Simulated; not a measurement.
# How long does CCSD(T) take for SnSi3H10?

SnSi3H10 (SMILES [SiH3][SnH]([SiH3])[SiH3]) has 14 atoms, and is taken here as neutral and with spin multiplicity 1. A run at the CCSD(T)/def2-TZVPP level (316 basis functions) took 16 min, on 4 threads of an Arm Neoverse V2.

Neighbour distances: Sn–Si 2.56 Å, Sn–H 1.71 Å, Si–H 1.49 Å. Single points, computed with an electronic-structure code. Settings: core potential. Each run used 4 threads of an Arm Neoverse V2.

| Method | Basis | Energy (hartree) | Correlation energy (hartree) | HOMO–LUMO gap (eV) | Dipole (D) | Wall time | Notes |
| --- | --- | --- | --- | --- | --- | --- | --- |
| LDA | def2-TZVPP (316 functions) | −1084.89179 | – | 5.26 | – | 2.5 s |  |
| revPBE-D4 | def2-TZVPP (316 functions) | −1088.70344 | – | 5.43 | – | 3.0 s |  |
| B97M-V | def2-TZVPP (316 functions) | −1088.58938 | – | 5.89 | – | 15 s |  |
| r²SCAN-D4 | def2-TZVPP (316 functions) | −1088.80889 | – | 5.93 | 0.05 | 7.0 s | also forces |
| HSE06-D4 | def2-TZVPP (316 functions) | −1088.42972 | – | 6.44 | – | 6.0 s |  |
| PBE0-D4 | def2-TZVPP (316 functions) | −1088.45325 | – | 7.18 | – | 5.5 s |  |
| ωB97X-V | def2-TZVPP (316 functions) | −1088.65834 | – | 11.20 | – | 14 s |  |
| PBE-QIDH | def2-TZVPP (316 functions) | −1087.99040 | – | – | – | 9.5 s | 19 frozen orbitals |
| MP2 | def2-QZVPP (592 functions) | −1086.99278 | −0.96612 | – | – | 43 s | 19 frozen orbitals |
| RPA@PBE | def2-TZVPP (316 functions) | −1087.21901 | −1.29254 | – | – | 9.5 s | 19 frozen orbitals |
| CCSD(T) | def2-TZVPP (316 functions) | −1086.81830 | −0.82009 | – | – | 16 min | 19 frozen orbitals |

On like hardware and at like settings, PBE-QIDH/def2-TZVPP took about 3.9 times as long as LDA/def2-TZVPP, RPA@PBE/def2-TZVPP about 3.9 times and CCSD(T)/def2-TZVPP about 400 times. No ratio to LDA/def2-TZVPP is drawn for r²SCAN-D4/def2-TZVPP or MP2/def2-QZVPP, since the runs differ in settings.

The CCSD(T)/def2-TZVPP run was launched with `dft run in.yaml --threads 4 --pin off --events-out ev --progress --plain --max-ram 11315MiB`.

Each time is the wall time of a single run on a host shared with other jobs, which makes it rough. The times of the program are those of a development build of December 2026. Unless noted, its times include a search for a lower state from other starts. The results hold for the settings shown, and need not be converged.
